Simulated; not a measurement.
# C4H6O5 at 3 levels of theory: results, times and hardware

C4H6O5 (SMILES COC(=O)OCOC=O) has 15 atoms, and is taken here as neutral and with spin multiplicity 1. A run at the CCSD(T)/def2-SVP level (156 basis functions) finished in 70 s, on 4 threads of an Arm Neoverse V1. Every run below took under five minutes.

Neighbour distances: C–O 1.20 to 1.43 Å, C–H 1.10 to 1.11 Å. Single points, run with an electronic-structure code. Hardware for each run: 4 threads of an Arm Neoverse V1.

| Method | Basis | Energy (hartree) | Correlation energy (hartree) | Wall time | Notes |
| --- | --- | --- | --- | --- | --- |
| MP2 | def2-TZVPP (363 functions) | −531.32023 | −1.79831 | 11 s | 9 frozen orbitals |
| CCSD(T) | def2-SVP (156 functions) | −530.41063 | −1.52046 | 70 s | 9 frozen orbitals |

No ratio is drawn from the two times, since the runs differ in settings.

Another geometry was used too. Neighbour distances: C–O 1.19 to 1.43 Å, C–H 1.09 to 1.10 Å. Single point, computed with an electronic-structure code. Settings: def2-SVP (156 functions); no search from other starts. r²SCAN-D4 took 2.0 s on 4 threads of an Arm Neoverse V1. Result: energy −531.49889 hartree.

The CCSD(T)/def2-SVP run was launched with `dft run input.yaml --threads 4 --pin off --max-ram 7830MiB --events-out events.jsonl --progress --plain --runs-dir runs`.

Each time is the wall time of a single run on a shared host, where other jobs can slow it. The times of the program are those of a development build of December 2026. Unless noted, its times include a search for a lower state from other starts. Results belong to these settings; their convergence is not shown here.
